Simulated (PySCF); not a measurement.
Timings for C3H5P: BLYP and CAM-B3LYP

C3H5P (SMILES CCC#[P+]) has 9 atoms, and is taken here with a charge of +1 and with spin multiplicity 2. A run at the CAM-B3LYP-D3(BJ)/ma-def2-TZVP level (176 basis functions) needed 18 s in PySCF, on 1 thread of an Intel Xeon at 2.7 GHz. Every run below took under a minute.

Neighbour distances: C–P 1.62 Å, C–C 1.42 to 1.53 Å, C–H 1.11 to 1.13 Å. Single points, computed with PySCF 2.14.0 (with in-house routines). Settings: ma-def2-TZVP (176 functions); unrestricted; density fitting. Hardware for each run: 1 thread of an Intel Xeon at 2.7 GHz.

Method            Energy (hartree)  Wall time
BLYP-D3(BJ)       −458.30597        22 s
CAM-B3LYP-D3(BJ)  −458.27346        18 s

With matching settings and hardware, CAM-B3LYP-D3(BJ) took about 0.80 times as long as BLYP-D3(BJ). A ratio under one can come from fewer iterations or a quieter host.

Each time is the wall time of a single run on a shared host, where other jobs can slow it. The results hold for the settings shown, and need not be converged.
